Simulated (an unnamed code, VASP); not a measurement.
# GaAl2N3 at 4 levels of theory: results, times and hardware

The system is a crystal of composition GaAl2N3. A run at the HSE06 level (6 atoms, 6×6×6 k mesh) took 2.0 min in the unnamed code, on 4 threads of an Arm Neoverse V2.

Cell: 6 atoms, space group I-4m2, edges of 6.964 Å, angles of 154.1°, 154.1° and 37°, 10.74 Å³ per atom. Single points with forces, stress and bands on a path, computed with the unnamed code. Settings: no spin polarisation. Each one ran with 4 threads of an Arm Neoverse V2.

| Method | Basis | k mesh | Gap (eV) | Pressure (GPa) | Largest force (eV/Å) | Wall time | Notes |
| --- | --- | --- | --- | --- | --- | --- | --- |
| PBE | PAW, 420 eV | 12×12×12 | 3.23 | 5.2 | 0.087 | 8.7 s |  |
| r²SCAN | PAW, 500 eV | 12×12×12 | 3.78 | 0.0 | 0.001 | 16 s |  |
| HSE06 | PAW, 420 eV | 6×6×6 | 4.46 | −0.4 | 0.030 | 2.0 min |  |
| PBE0 | PAW, 420 eV | 6×6×6 | 5.19 | −0.5 | 0.029 | 1.9 min | also fields on a grid |

No ratio to PBE is drawn for r²SCAN, HSE06 or PBE0, since the runs differ in settings.

Starting cell: 6 atoms, space group I-4m2, edges of 3.120, 3.120 and 6.977 Å, angles of 102.9°, 102.9° and 90°, 10.74 Å³ per atom. Relaxation of cell and atoms, run with VASP 6.6.1. Settings: plane waves to 600 eV with PAW (Al, Ga_d, N); a 10×10×10 k mesh; no spin polarisation; r²SCAN with 1 MPI rank on an Intel Xeon. Result: relaxed volume 10.74 Å³/atom, gap 3.78 eV.

The HSE06 run was launched with `dft run input.yaml --threads 4 --pin off --max-ram 6451MiB --backend cpu --events-out ev --progress --plain --runs-dir out`.

Each time is the wall time of a single run on a shared host, where other jobs can slow it. The times of the unnamed code are those of a development build of December 2026. Gaps are read on the k mesh, which can miss the band edges. Results belong to these settings; their convergence is not shown here.
